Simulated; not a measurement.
# CH2FSSn at 2 levels of theory: results, times and hardware

CH2FSSn (SMILES [F][Sn][CH]S) has 6 atoms, and is taken here as neutral and with spin multiplicity 2. A run at the r²SCAN-D4/def2-SVP level (82 basis functions) took 9.4 s, on 1 thread of an AMD EPYC (Zen 3).

Neighbour distances include: Sn–F 2.05 Å, Sn–C 2.20 Å, C–S 1.73 Å, S–H 1.34 Å. Single points, computed with an electronic-structure code. Settings: unrestricted. Each one ran with 1 thread of an AMD EPYC (Zen 3).

| Method | Basis | Energy (hartree) | Wall time | Notes |
| --- | --- | --- | --- | --- |
| r²SCAN-D4 | def2-SVP (82 functions) | −751.37558 | 9.4 s | no search from other starts; core potential |
| HF | STO-3G (48 functions) | −6492.99337 | 16 s |  |

No ratio is drawn from the two times, since the runs differ in settings.

The r²SCAN-D4/def2-SVP run was launched with `dft run input.yaml --threads 1 --pin off --max-ram 2610MiB --events-out events.jsonl --progress --plain --runs-dir runs`.

Each time is the wall time of a single run on a shared host, where other jobs can slow it. The program was a development build of December 2026, and later builds may differ in speed. Unless noted, its times include a search for a lower state from other starts. The results hold for the settings shown, and need not be converged.
